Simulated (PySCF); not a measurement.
# CH2BF3S: results and run times by method

CH2BF3S (SMILES BSC(F)(F)F) has 8 atoms, and is taken here as neutral and with spin multiplicity 1. An NMR calculation at the PBE0/pcSseg-1 level (119 basis functions) finished in 12 s in PySCF, on 1 thread of an Intel Xeon Platinum 8259CL (Cascade Lake). Every run below took under a minute.

Neighbour distances: C–S 1.84 Å, B–S 1.75 Å, C–F 1.33 Å, B–H 1.16 Å. NMR calculations, run with PySCF 2.14.0 (with in-house routines). Settings: density fitting.

| Method | Basis | Mean C shielding (ppm) | Mean H shielding (ppm) | HOMO–LUMO gap (eV) | Wall time | Hardware | Notes |
| --- | --- | --- | --- | --- | --- | --- | --- |
| PW91 | 6-31G (62 functions) | 51.3 | 24.94 | 5.32 | 8.6 s | 1 thread, Arm Neoverse N1 |  |
| BHandHLYP | pcSseg-1 (119 functions) | 50.5 | 24.77 | 9.38 | 8.8 s | 1 thread, Intel Xeon Platinum 8259CL (Cascade Lake) |  |
| PBE0 | pcSseg-1 (119 functions) | 46.2 | 24.29 | 7.28 | 12 s | 1 thread, Intel Xeon Platinum 8259CL (Cascade Lake) | also field gradients |

No ratio to PW91/6-31G is drawn for BHandHLYP/pcSseg-1 or PBE0/pcSseg-1, since the runs differ in hardware and settings.

Each time is the wall time of a single run on a shared host, where other jobs can slow it. Results belong to these settings; their convergence is not shown here.
